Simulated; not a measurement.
# The cost of calculations on BSiH4OF

BSiH4OF has 8 atoms, and is taken here as neutral and with spin multiplicity 1. A run at the CCSD(T)/def2-TZVPP level (191 basis functions) finished in 61 s, on 2 threads of an Arm Neoverse V1. Every run below took under five minutes.

Neighbour distances include: Si–O 1.81 Å, B–Si 1.99 Å, B–F 1.35 Å, B–O 1.63 Å. Single points, run with an electronic-structure code. Settings: def2-TZVPP (191 functions). Each one ran with 2 threads of an Arm Neoverse V1.

| Method | Energy (hartree) | Correlation energy (hartree) | HOMO–LUMO gap (eV) | Wall time | Notes |
| --- | --- | --- | --- | --- | --- |
| PBE-D4 | −491.59357 | – | – | 2.0 s |  |
| r²SCAN-D4 | −491.83749 | – | – | 4.3 s |  |
| B3LYP-D4 | −491.99550 | – | – | 2.9 s |  |
| PBE0-D4 | −491.62633 | – | 5.98 | 2.7 s |  |
| ωB97M-V | −491.87259 | – | – | 9.0 s |  |
| CCSD(T) | −491.16506 | −0.77947 | – | 61 s | 8 frozen orbitals |

On like hardware and at like settings, r²SCAN-D4 took about 2.1 times as long as PBE-D4, ωB97M-V about 4.5 times and CCSD(T) about 31 times.

The CCSD(T) run was launched with `dft run in.yaml --threads 2 --pin off --events-out ev --progress --plain --max-ram 4352MiB`.

Times are wall-clock times, each measured once on a host shared with other jobs, which makes it rough. The times of the program are those of a development build of December 2026. Unless noted, its times include a search for a lower state from other starts. Results belong to these settings; their convergence is not shown here.
